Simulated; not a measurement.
# How long does CCSD(T) take for C2H3BGa?

C2H3BGa has 7 atoms, and is taken here with a charge of −1 and with spin multiplicity 1. A run at the CCSD(T)/def2-SVPD level (122 basis functions) finished in 15 s, on 2 threads of an Arm Neoverse V1. Every run below took under a minute.

Neighbour distances include: Ga–C 1.88 Å, Ga–B 2.40 Å, C–C 1.50 Å, B–C 1.48 to 1.57 Å. Single points, run with an electronic-structure code. Each one ran with 2 threads of an Arm Neoverse V1.
- PBE0 (def2-TZVPD, 192 functions; also forces): 5.1 s; energy −2027.32789 hartree, HOMO–LUMO gap 4.51 eV
- MP2 (def2-TZVPPD, 216 functions; 12 frozen orbitals): 5.1 s; energy −2026.03532 hartree, correlation energy −0.67064 hartree
- CCSD(T) (def2-SVPD, 122 functions; 12 frozen orbitals): 15 s; energy −2025.64857 hartree, correlation energy −0.63945 hartree

No ratio to PBE0/def2-TZVPD is drawn for MP2/def2-TZVPPD or CCSD(T)/def2-SVPD, since the runs differ in settings.

The CCSD(T)/def2-SVPD run was launched with `dft run input.yaml --threads 2 --pin off --max-ram 4350MiB --events-out events.jsonl --progress --plain --runs-dir runs`.

Each time is the wall time of a single run on a host shared with other jobs, which makes it rough. The program was a development build of December 2026, and later builds may differ in speed. Unless noted, its times include a search for a lower state from other starts. The results hold for the settings shown, and need not be converged.
